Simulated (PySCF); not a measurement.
# The cost of calculations on C2H7NOSi2

C2H7NOSi2 (SMILES CO[SiH2][SiH2]C#N) has 13 atoms, and is taken here as neutral and with spin multiplicity 1. An NMR calculation at the B3LYP/pcSseg-1 level (151 basis functions) took 14 s in PySCF, on 1 thread of an Arm Neoverse V1. Every run below took under a minute.

Neighbour distances include: Si–Si 2.34 Å, Si–O 1.67 Å, Si–C 1.86 Å, C–O 1.40 Å. NMR calculations, run with PySCF 2.14.0 (with in-house routines). Settings: pcSseg-1 (151 functions); density fitting. Each one ran with 1 thread of an Arm Neoverse V1.
- BP86: 20 s; mean C shielding 92.7 ppm, mean H shielding 26.94 ppm, HOMO–LUMO gap 5.32 eV
- PBE: 21 s; mean C shielding 93.2 ppm, mean H shielding 26.86 ppm, HOMO–LUMO gap 5.27 eV
- B3LYP: 14 s; mean C shielding 90.8 ppm, mean H shielding 27.23 ppm, HOMO–LUMO gap 7.31 eV
- PBE0: 14 s; mean C shielding 95.3 ppm, mean H shielding 27.06 ppm, HOMO–LUMO gap 7.71 eV
- ωB97X-D: 19 s; mean C shielding 94.9 ppm, mean H shielding 27.23 ppm, HOMO–LUMO gap 11.39 eV

On like hardware and at like settings, PBE0 took about 0.69 times as long as PBE. A ratio under one can come from fewer iterations or a quieter host. No ratio to PBE is drawn for B3LYP or ωB97X-D, because of possibly different loads on the hosts.

Times are wall-clock times, each measured once on a shared host, where other jobs can slow it. Results belong to these settings; their convergence is not shown here.
